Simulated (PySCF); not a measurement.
# The cost of calculations on C9H10O2S

C9H10O2S (SMILES COC(=O)C1=CC(=CSC)C=C1) has 22 atoms, and is taken here as neutral and with spin multiplicity 1. An NMR calculation at the CAM-B3LYP/6-31G* level (192 basis functions) took 52 s in PySCF, on 1 thread of an Intel Xeon Platinum 8488C (Sapphire Rapids).

Neighbour distances: C–S 1.72 to 1.82 Å, C–O 1.21 to 1.42 Å, C–C 1.35 to 1.46 Å, C–H 1.07 to 1.09 Å. NMR calculations, run with PySCF 2.14.0 (with in-house routines). Settings: 6-31G* (192 functions); density fitting. Each one ran with 1 thread of an Intel Xeon Platinum 8488C (Sapphire Rapids).
- CAM-B3LYP: 52 s; mean C shielding 82.9 ppm, mean H shielding 28.00 ppm, HOMO–LUMO gap 6.45 eV
- ωB97X: 41 s; mean C shielding 86.6 ppm, mean H shielding 28.04 ppm, HOMO–LUMO gap 8.29 eV

No ratio is drawn from the two times, since the runs differ in settings.

Each time is the wall time of a single run on a shared host, where other jobs can slow it. Results belong to these settings; their convergence is not shown here.
